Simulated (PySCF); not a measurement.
# The cost of calculations on C5H9F3P2

C5H9F3P2 (SMILES CP(C=CP)CC(F)(F)F) has 19 atoms, and is taken here as neutral and with spin multiplicity 1. An NMR calculation at the PBE0/pcSseg-1 level (229 basis functions) finished in 47 s in PySCF, on 1 thread of an Arm Neoverse V1.

Neighbour distances include: C–P 1.82 to 1.87 Å, C–F 1.33 to 1.34 Å, C–C 1.34 to 1.50 Å, P–H 1.43 Å. NMR calculations, computed with PySCF 2.14.0 (with in-house routines). Settings: pcSseg-1 (229 functions); density fitting. Each one ran with 1 thread of an Arm Neoverse V1.
- PBE0 (continuum solvent, methanol): 47 s; mean C shielding 86.8 ppm, mean H shielding 27.89 ppm, HOMO–LUMO gap 6.39 eV
- mPW1PW91: 55 s; mean C shielding 85.8 ppm, mean H shielding 28.17 ppm, HOMO–LUMO gap 6.21 eV

No cost ratio is given, since the runs differ in settings.

Times are wall-clock times, each measured once on a shared host, where other jobs can slow it. The results hold for the settings shown, and need not be converged.
